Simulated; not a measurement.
Timings for Mg7O8: PBE, PBE0 and more

Mg7O8 has 15 atoms, and is taken here as neutral and with spin multiplicity 3, which need not be its ground state. A run at the PBE0-D4/def2-SVP level (238 basis functions) took 61 s, on 4 threads of an Arm Neoverse V1. Every run below took under five minutes.

Neighbour distances: Mg–Mg 2.74 to 3.26 Å, Mg–O 1.82 to 2.10 Å, O–O 1.57 Å. Single points, computed with an electronic-structure code. Settings: def2-SVP (238 functions); unrestricted; no search from other starts. Each run used 4 threads of an Arm Neoverse V1.

Method     Energy (hartree)  Wall time  Notes
PBE-D4     −2000.42302       72 s       started from an earlier run
r²SCAN-D4  −2001.42739       2.0 min    started from an earlier run
PBE0-D4    −2000.48307       61 s

No ratio to PBE-D4 is drawn for r²SCAN-D4 or PBE0-D4, because of different settings or a start from an earlier run.

The PBE0-D4 run was launched with:
    dft run in.yaml --threads 4 --pin off --events-out ev --progress --plain --max-ram 6963MiB

Each time is the wall time of a single run on a host shared with other jobs, which makes it rough. The times of the program are those of a development build of December 2026. Results belong to these settings; their convergence is not shown here.
